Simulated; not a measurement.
# SiO3 at 8 levels of theory: results, times and hardware

SiO3 has 4 atoms, and is taken here as neutral and with spin multiplicity 1. A run at the RPA@PBE/cc-pVDZ level (60 basis functions) took 49 s, on 1 thread of an AMD EPYC 7R13 (Zen 3).

Neighbour distances: Si–O 1.55 Å. Single points, computed with an electronic-structure code. Settings: cc-pVDZ (60 functions); unrestricted. Each one ran with 1 thread of an AMD EPYC 7R13 (Zen 3).

| Method | Energy (hartree) | Correlation energy (hartree) | Wall time | Notes |
| --- | --- | --- | --- | --- |
| PBE | −514.70339 | – | 28 s |  |
| r²SCAN | −514.94547 | – | 70 s |  |
| HF | −513.45620 | – | 8.5 s |  |
| B3LYP | −515.07953 | – | 14 s |  |
| PBE0 | −514.70147 | – | 14 s |  |
| ωB97M-V | −514.98420 | – | 44 s |  |
| B2PLYP | −514.75305 | – | 16 s | 8 frozen orbitals |
| RPA@PBE | −514.31368 | −0.99716 | 49 s | 8 frozen orbitals |

No ratio to PBE is drawn for the higher levels, because of searches for a lower state. ⟨S²⟩ of the unrestricted determinant reaches 1.01, against 0.00 for a pure spin state.

The RPA@PBE run was launched with `dft run in.yaml --threads 1 --pin off --events-out ev --progress --plain --max-ram 4096MiB --backend cpu`.

Times are wall-clock times, each measured once on a shared host, where other jobs can slow it. The times of the program are those of a development build of December 2026. Unless noted, its times include a search for a lower state from other starts. Results belong to these settings; their convergence is not shown here.
